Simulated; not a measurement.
# The cost of calculations on CH2SiTe

CH2SiTe has 5 atoms, and is taken here as neutral and with spin multiplicity 1. A run at the CCSD(T)/def2-TZVPP level (151 basis functions) needed 32 s, on 2 threads of an Arm Neoverse V1. Every run below took under a minute.

Neighbour distances: Si–Te 2.46 Å, Si–C 1.65 Å, Te–H 1.66 Å, C–H 1.08 Å. Single points, run with an electronic-structure code. Settings: def2-TZVPP (151 functions); core potential. Each one ran with 2 threads of an Arm Neoverse V1.

| Method | Energy (hartree) | Correlation energy (hartree) | HOMO–LUMO gap (eV) | Wall time | Notes |
| --- | --- | --- | --- | --- | --- |
| PBE-D4 | −596.53348 | – | – | 1.6 s |  |
| r²SCAN-D4 | −596.78469 | – | – | 3.4 s |  |
| B3LYP-D4 | −596.84859 | – | – | 2.2 s |  |
| PBE0-D4 | −596.56968 | – | 2.90 | 2.0 s |  |
| ωB97M-V | −596.65787 | – | – | 7.0 s |  |
| CCSD(T) | −595.61949 | −0.76205 | – | 32 s | 10 frozen orbitals |

On like hardware and at like settings, r²SCAN-D4 took about 2.2 times as long as PBE-D4, ωB97M-V about 4.5 times and CCSD(T) about 21 times.

The CCSD(T) run was launched with `dft run in.yaml --threads 2 --pin off --events-out ev --progress --plain --max-ram 4352MiB`.

Each time is the wall time of a single run on a host shared with other jobs, which makes it rough. The times of the program are those of a development build of December 2026. Unless noted, its times include a search for a lower state from other starts. The results hold for the settings shown, and need not be converged.
